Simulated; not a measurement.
# What r²SCAN and CCSD(T) cost for C2H5BrGeSi

C2H5BrGeSi (SMILES C#C[SiH2][GeH2][Br]) has 10 atoms, and is taken here as neutral and with spin multiplicity 1. A run at the CCSD(T)/def2-SVP level (135 basis functions) finished in 40 s, on 2 threads of an Arm Neoverse V2. Every run below took under a minute.

Neighbour distances include: Ge–Br 2.32 Å, Ge–Si 2.38 Å, Si–C 1.83 Å, C–C 1.22 Å. Single points, run with an electronic-structure code. Each one ran with 2 threads of an Arm Neoverse V2.

| Method | Basis | Energy (hartree) | Correlation energy (hartree) | Wall time | Notes |
| --- | --- | --- | --- | --- | --- |
| MP2 | def2-TZVPP (270 functions) | −5016.34924 | −0.95088 | 14 s | 25 frozen orbitals |
| CCSD(T) | def2-SVP (135 functions) | −5015.49218 | −0.86701 | 40 s | 25 frozen orbitals |

No cost ratio is given, since the runs differ in settings.

Another geometry was used too. Neighbour distances include: Ge–Br 2.30 Å, Ge–Si 2.38 Å, Si–C 1.84 Å, C–C 1.20 Å. Single point, computed with an electronic-structure code. Settings: def2-SVP (135 functions); no search from other starts. r²SCAN-D4 took 3.3 s on 2 threads of an Arm Neoverse V2. Result: energy −5019.03601 hartree, HOMO–LUMO gap 5.40 eV.

The CCSD(T)/def2-SVP run was launched with `dft run input.yaml --threads 2 --pin off --max-ram 5220MiB --events-out events.jsonl --progress --plain --runs-dir runs`.

Each time is the wall time of a single run on a host shared with other jobs, which makes it rough. The program was a development build of December 2026, and later builds may differ in speed. Unless noted, its times include a search for a lower state from other starts. Results belong to these settings; their convergence is not shown here.
